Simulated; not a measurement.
# What PBE and HSE06 cost for CuAl15O24

The system is a supercell of composition CuAl15O24. A run at the HSE06 level (40 atoms, 1×1×1 shifted k mesh) finished in 29 s, on one NVIDIA H100 GPU and 2 threads of an AMD EPYC 7R13 (Zen 3), building on an earlier run. Every run below took under a minute.

Cell: 40 atoms, edges of 5.181, 10.361 and 10.361 Å, angles of 55.3°, 8.76 Å³ per atom. Single points with forces, run with an electronic-structure code. Settings: a 1×1×1 shifted k mesh; spin-polarised; total moment held. Hardware for each run: one NVIDIA H100 GPU and 2 threads of an AMD EPYC 7R13 (Zen 3).

| Method | Basis | Gap (eV) | Largest force (eV/Å) | Net moment (μB) | Wall time | Notes |
| --- | --- | --- | --- | --- | --- | --- |
| LDA | PAW (an earlier set), 420 eV | 0.70 | 0.159 | 2.00 | 3.1 s |  |
| PBE | PAW (an earlier set), 550 eV | 0.91 | 0.010 | 2.00 | 2.9 s |  |
| r²SCAN | PAW (an earlier set), 500 eV | 1.52 | 0.195 | 2.00 | 2.4 s |  |
| HSE06 | PAW (an earlier set), 420 eV | 3.04 | 0.388 | 2.00 | 29 s | started from an earlier run; also populations, field gradients and analysis of states |

No ratio to PBE is drawn for r²SCAN or HSE06, since the runs differ in settings. The gap is 2.34 eV wider with HSE06 than with LDA.

Each time is the wall time of a single run on a host shared with other jobs, which makes it rough. Other jobs may have used the GPU too. The program was a development build of December 2026, and later builds may differ in speed. With spin, its times can include a search for a lower state. Gaps lie between the cell's highest filled and lowest empty level on the k mesh. The 1×1×1 mesh is coarse, and a denser one would cost more. Results belong to these settings; their convergence is not shown here.
